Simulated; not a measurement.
# ZnGeNH4 at 2 levels of theory: results, times and hardware

ZnGeNH4 (SMILES [ZnH][NH2+][GeH]) has 7 atoms, and is taken here with a charge of +1 and with spin multiplicity 1. A run at the r²SCAN-D4/def2-SVP level (97 basis functions) finished in 2.0 s, on 2 threads of an Arm Neoverse V1. Every run below took under ten seconds.

Neighbour distances include: Ge–N 2.03 Å, Zn–N 2.03 Å, Ge–H 1.62 Å, Zn–H 1.47 Å. Single points, computed with an electronic-structure code. Each one ran with 2 threads of an Arm Neoverse V1.
- r²SCAN-D4 (def2-SVP, 97 functions; no search from other starts): 2.0 s; energy −3912.67651 hartree
- HF (STO-3G, 45 functions): 0.57 s; energy −3864.86936 hartree

No cost ratio is given, since the runs differ in settings.

The r²SCAN-D4/def2-SVP run was launched with `dft run input.yaml --threads 2 --pin off --max-ram 4350MiB --events-out events.jsonl --progress --plain --runs-dir runs`.

Times are wall-clock times, each measured once on a shared host, where other jobs can slow it. The program was a development build of December 2026, and later builds may differ in speed. Unless noted, its times include a search for a lower state from other starts. Results belong to these settings; their convergence is not shown here.
